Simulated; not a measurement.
# The cost of calculations on C2H9NOSi2

C2H9NOSi2 has 15 atoms, and is taken here with a charge of +1 and with spin multiplicity 2. A run at the CCSD(T)/def2-TZVPP level (334 basis functions) took 46 s, on one NVIDIA H100 GPU and 2 threads of an AMD EPYC 7R13 (Zen 3). Every run below took under a minute.

Neighbour distances include: Si–O 1.65 Å, Si–N 1.72 to 1.73 Å, Si–C 1.86 Å, C–C 1.33 Å. Single points, computed with an electronic-structure code. Settings: unrestricted. Hardware for each run: one NVIDIA H100 GPU and 2 threads of an AMD EPYC 7R13 (Zen 3).

| Method | Basis | Energy (hartree) | Correlation energy (hartree) | Wall time | Notes |
| --- | --- | --- | --- | --- | --- |
| PBE-D4 | def2-TZVPP (334 functions) | −789.88414 | – | 32 s |  |
| r²SCAN-D4 | def2-TZVPP (334 functions) | −790.26823 | – | 35 s |  |
| B3LYP-D4 | def2-TZVPP (334 functions) | −790.49924 | – | 17 s |  |
| PBE0-D4 | def2-TZVPP (334 functions) | −789.94500 | – | 21 s |  |
| ωB97M-V | def2-TZVPP (334 functions) | −790.28728 | – | 23 s |  |
| B2PLYP | def2-TZVPP (334 functions) | −790.01504 | – | 22 s | 14 frozen orbitals |
| MP2 | def2-QZVPP (638 functions) | −789.10491 | −1.03605 | 24 s | 14 frozen orbitals |
| CCSD(T) | def2-TZVPP (334 functions) | −789.11753 | −1.07749 | 46 s | 14 frozen orbitals |

No ratio to PBE-D4/def2-TZVPP is drawn for the higher levels, because of different settings or searches for a lower state. A busy host probably lengthened the runs of B3LYP-D4/def2-TZVPP, PBE0-D4/def2-TZVPP and B2PLYP/def2-TZVPP.

The CCSD(T)/def2-TZVPP run was launched with `dft run in.yaml --threads 2 --pin off --events-out ev --progress --plain --max-ram 32768MiB --backend cuda --devices 0, --max-vram 18GiB`.

Times are wall-clock times, each measured once on a shared host, where other jobs can slow it. Other jobs may have used the GPU too. The program was a development build of December 2026, and later builds may differ in speed. Unless noted, its times include a search for a lower state from other starts. Results belong to these settings; their convergence is not shown here.
